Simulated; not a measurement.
# CH7GaSSi: results and run times by method

CH7GaSSi has 11 atoms, and is taken here as neutral and with spin multiplicity 1. A run at the CCSD(T)/def2-TZVPP level (261 basis functions) finished in 2.5 min, on 4 threads of an Arm Neoverse V2.

Neighbour distances include: Ga–S 2.78 Å, Ga–Si 2.35 Å, Si–S 2.23 Å, Si–C 1.87 Å. Single points, run with an electronic-structure code. Each one ran with 4 threads of an Arm Neoverse V2.

| Method | Basis | Energy (hartree) | Correlation energy (hartree) | HOMO–LUMO gap (eV) | Dipole (D) | Wall time | Notes |
| --- | --- | --- | --- | --- | --- | --- | --- |
| BLYP-D4 | def2-TZVPP (261 functions) | −2654.96643 | – | 4.01 | – | 2.2 s |  |
| revPBE-D4 | def2-TZVPP (261 functions) | −2654.65970 | – | 4.10 | – | 2.2 s |  |
| B97M-V | def2-TZVPP (261 functions) | −2654.38201 | – | 4.45 | – | 9.0 s |  |
| r²SCAN-D4 | def2-TZVPP (261 functions) | −2654.83189 | – | 4.52 | 2.32 | 5.5 s | also forces |
| CAM-B3LYP-D4 | def2-TZVPP (261 functions) | −2655.03094 | – | 7.94 | – | 4.3 s |  |
| HSE06-D4 | def2-TZVPP (261 functions) | −2654.34293 | – | 5.06 | – | 3.9 s |  |
| PBE0-D4 | def2-TZVPP (261 functions) | −2654.36110 | – | 5.81 | – | 3.6 s |  |
| B2PLYP | def2-TZVPP (261 functions) | −2654.25734 | – | – | – | 6.0 s | 20 frozen orbitals |
| MP2 | def2-QZVPP (496 functions) | −2652.78028 | −1.00608 | – | – | 22 s | 20 frozen orbitals |
| RPA@PBE | def2-TZVPP (261 functions) | −2652.88123 | −1.24064 | – | – | 4.4 s | 20 frozen orbitals |
| CCSD(T) | def2-TZVPP (261 functions) | −2652.51657 | −0.80470 | – | – | 2.5 min | 20 frozen orbitals |

With matching settings and hardware, B2PLYP/def2-TZVPP took about 2.8 times as long as BLYP-D4/def2-TZVPP, RPA@PBE/def2-TZVPP about 2.0 times and CCSD(T)/def2-TZVPP about 70 times. No ratio to BLYP-D4/def2-TZVPP is drawn for r²SCAN-D4/def2-TZVPP or MP2/def2-QZVPP, since the runs differ in settings.

The CCSD(T)/def2-TZVPP run was launched with `dft run in.yaml --threads 4 --pin off --events-out ev --progress --plain --max-ram 10444MiB`.

Times are wall-clock times, each measured once on a shared host, where other jobs can slow it. The times of the program are those of a development build of December 2026. Unless noted, its times include a search for a lower state from other starts. Results belong to these settings; their convergence is not shown here.
